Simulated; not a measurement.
# Timings for C2HFLi: r²SCAN, CCSD(T) and more

C2HFLi (SMILES [LiH-][C]#CF) has 5 atoms, and is taken here with a charge of −1 and with spin multiplicity 1. A run at the CCSD(T)/def2-TZVPPD level (153 basis functions) needed 11 s, on 1 thread of an Arm Neoverse V1. Every run below took under a minute.

Neighbour distances: C–F 1.32 Å, C–C 1.24 Å, Li–C 2.01 Å, Li–H 1.71 Å. Single points, computed with an electronic-structure code. Hardware for each run: 1 thread of an Arm Neoverse V1.

| Method | Basis | Energy (hartree) | Correlation energy (hartree) | HOMO–LUMO gap (eV) | Wall time | Notes |
| --- | --- | --- | --- | --- | --- | --- |
| PBE0 | def2-TZVPD (140 functions) | −183.95944 | – | 4.48 | 4.2 s | also forces |
| CCSD(T) | def2-TZVPPD (153 functions) | −183.84316 | −0.66001 | – | 11 s | 3 frozen orbitals |

No cost ratio is given, since the runs differ in settings.

Another geometry was used too. Neighbour distances: C–F 1.37 Å, C–C 1.21 Å, Li–C 1.99 Å, Li–H 1.47 Å. Single point, run with an electronic-structure code. Settings: def2-SVPD (83 functions); no search from other starts. r²SCAN-D4 took 1.7 s on 1 thread of an Arm Neoverse V1. Result: energy −183.85286 hartree.

The CCSD(T)/def2-TZVPPD run was launched with `dft run input.yaml --threads 1 --pin off --max-ram 2610MiB --events-out events.jsonl --progress --plain --runs-dir runs`.

Times are wall-clock times, each measured once on a host shared with other jobs, which makes it rough. The times of the program are those of a development build of December 2026. Unless noted, its times include a search for a lower state from other starts. Results belong to these settings; their convergence is not shown here.
